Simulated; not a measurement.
# How long does CCSD(T) take for GeSiOCl?

GeSiOCl has 4 atoms, and is taken here with a charge of +1 and with spin multiplicity 1. A run at the CCSD(T)/def2-TZVPP level (163 basis functions) took 14 s, on 2 threads of an Intel Xeon 6975P-C (Granite Rapids).

Neighbour distances: Ge–Cl 2.15 Å, Ge–O 2.00 Å, Si–O 1.56 Å. Single points, computed with an electronic-structure code. Each run used 2 threads of an Intel Xeon 6975P-C (Granite Rapids).
- PBE0 (def2-TZVPD, 183 functions; also forces): 3.6 s; energy −2901.17424 hartree, HOMO–LUMO gap 5.19 eV
- CCSD(T) (def2-TZVPP, 163 functions; 20 frozen orbitals): 14 s; energy −2899.33194 hartree, correlation energy −0.76700 hartree

No ratio is drawn from the two times, since the runs differ in settings.

Another geometry was used too. Neighbour distances: Ge–Cl 2.06 Å, Ge–O 2.10 Å, Si–O 1.53 Å. Single point, run with an electronic-structure code. Settings: def2-SVP (82 functions); no search from other starts. r²SCAN-D4 took 0.76 s on 2 threads of an Intel Xeon 6975P-C (Granite Rapids). Result: energy −2901.06687 hartree, HOMO–LUMO gap 3.96 eV.

The CCSD(T)/def2-TZVPP run was launched with `dft run input.yaml --threads 2 --pin off --max-ram 4350MiB --events-out events.jsonl --progress --plain --runs-dir runs`.

Each time is the wall time of a single run on a host shared with other jobs, which makes it rough. The program was a development build of December 2026, and later builds may differ in speed. Unless noted, its times include a search for a lower state from other starts. The results hold for the settings shown, and need not be converged.
